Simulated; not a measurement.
# How long does CCSD(T) take for MoHOCl5?

MoHOCl5 (SMILES [OH][Mo]([Cl])([Cl])([Cl])([Cl])[Cl]) has 8 atoms, and is taken here as neutral and with spin multiplicity 1. A run at the CCSD(T)/def2-TZVPP level (311 basis functions) finished in 24 s, on one NVIDIA H100 GPU and 2 threads of an AMD EPYC 7R13 (Zen 3). Every run below took under a minute.

Neighbour distances: Mo–Cl 2.27 to 2.36 Å, Mo–O 1.83 Å, O–H 0.97 Å. Single points, computed with an electronic-structure code. Settings: core potential. Hardware for each run: one NVIDIA H100 GPU and 2 threads of an AMD EPYC 7R13 (Zen 3).

| Method | Basis | Energy (hartree) | Correlation energy (hartree) | HOMO–LUMO gap (eV) | Dipole (D) | Wall time | Notes |
| --- | --- | --- | --- | --- | --- | --- | --- |
| BLYP-D4 | def2-TZVPP (311 functions) | −2445.35242 | – | 1.51 | – | 16 s |  |
| revPBE-D4 | def2-TZVPP (311 functions) | −2445.00856 | – | 1.56 | – | 14 s |  |
| B97M-V | def2-TZVPP (311 functions) | −2444.74097 | – | 1.81 | – | 17 s |  |
| r²SCAN-D4 | def2-TZVPP (311 functions) | −2445.22102 | – | 1.73 | 1.69 | 17 s | also forces |
| CAM-B3LYP-D4 | def2-TZVPP (311 functions) | −2445.31904 | – | 5.41 | – | 17 s |  |
| HSE06-D4 | def2-TZVPP (311 functions) | −2444.45207 | – | 2.50 | – | 17 s |  |
| PBE0-D4 | def2-TZVPP (311 functions) | −2444.49349 | – | 3.25 | – | 14 s |  |
| PBE-QIDH | def2-TZVPP (311 functions) | −2443.98920 | – | – | – | 18 s | 26 frozen orbitals |
| MP2 | def2-QZVPP (518 functions) | −2442.72649 | −2.01975 | – | – | 19 s | 26 frozen orbitals |
| RPA@PBE | def2-TZVPP (311 functions) | −2443.28011 | −2.77906 | – | – | 26 s | 26 frozen orbitals |
| CCSD(T) | def2-TZVPP (311 functions) | −2442.57701 | −1.94585 | – | – | 24 s | 26 frozen orbitals |

No ratio to BLYP-D4/def2-TZVPP is drawn for the higher levels, because of different settings or a GPU on a shared host. A busy host probably lengthened several of these runs.

The CCSD(T)/def2-TZVPP run was launched with `dft run in.yaml --threads 2 --pin off --events-out ev --progress --plain --max-ram 32768MiB --backend cuda --devices 0, --max-vram 18GiB`.

Each time is the wall time of a single run on a shared host, where other jobs can slow it. Other jobs may have used the GPU too. The times of the program are those of a development build of December 2026. Unless noted, its times include a search for a lower state from other starts. The results hold for the settings shown, and need not be converged.
